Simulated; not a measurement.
# The cost of calculations on C4H5NO2

C4H5NO2 has 12 atoms, and is taken here with a charge of +1 and with spin multiplicity 2. A run at the CCSD(T)/def2-TZVPP level (287 basis functions) finished in 53 s, on one NVIDIA H100 GPU and 2 threads of an AMD EPYC 7R13 (Zen 3). Every run below took under a minute.

Neighbour distances: C–O 1.20 to 1.43 Å, C–N 1.15 Å, C–C 1.45 to 1.52 Å, C–H 1.09 Å. Single points, computed with an electronic-structure code. Settings: unrestricted. Each run used one NVIDIA H100 GPU and 2 threads of an AMD EPYC 7R13 (Zen 3).

| Method | Basis | Energy (hartree) | Correlation energy (hartree) | Wall time | Notes |
| --- | --- | --- | --- | --- | --- |
| PBE-D4 | def2-TZVPP (287 functions) | −359.97736 | – | 27 s |  |
| r²SCAN-D4 | def2-TZVPP (287 functions) | −360.18947 | – | 25 s |  |
| B3LYP-D4 | def2-TZVPP (287 functions) | −360.38891 | – | 20 s |  |
| PBE0-D4 | def2-TZVPP (287 functions) | −359.96677 | – | 21 s |  |
| ωB97M-V | def2-TZVPP (287 functions) | −360.24433 | – | 23 s |  |
| B2PLYP | def2-TZVPP (287 functions) | −360.09442 | – | 21 s | 7 frozen orbitals |
| MP2 | def2-QZVPP (549 functions) | −359.66797 | −1.30799 | 41 s | 7 frozen orbitals |
| CCSD(T) | def2-TZVPP (287 functions) | −359.66371 | −1.31935 | 53 s | 7 frozen orbitals |

No ratio to PBE-D4/def2-TZVPP is drawn for the higher levels, because of different settings or searches for a lower state. A busy host probably lengthened these runs.

The CCSD(T)/def2-TZVPP run was launched with `dft run in.yaml --threads 2 --pin off --events-out ev --progress --plain --max-ram 32768MiB --backend cuda --devices 0, --max-vram 18GiB`.

Each time is the wall time of a single run on a shared host, where other jobs can slow it. Other jobs may have used the GPU too. The times of the program are those of a development build of December 2026. Unless noted, its times include a search for a lower state from other starts. The results hold for the settings shown, and need not be converged.
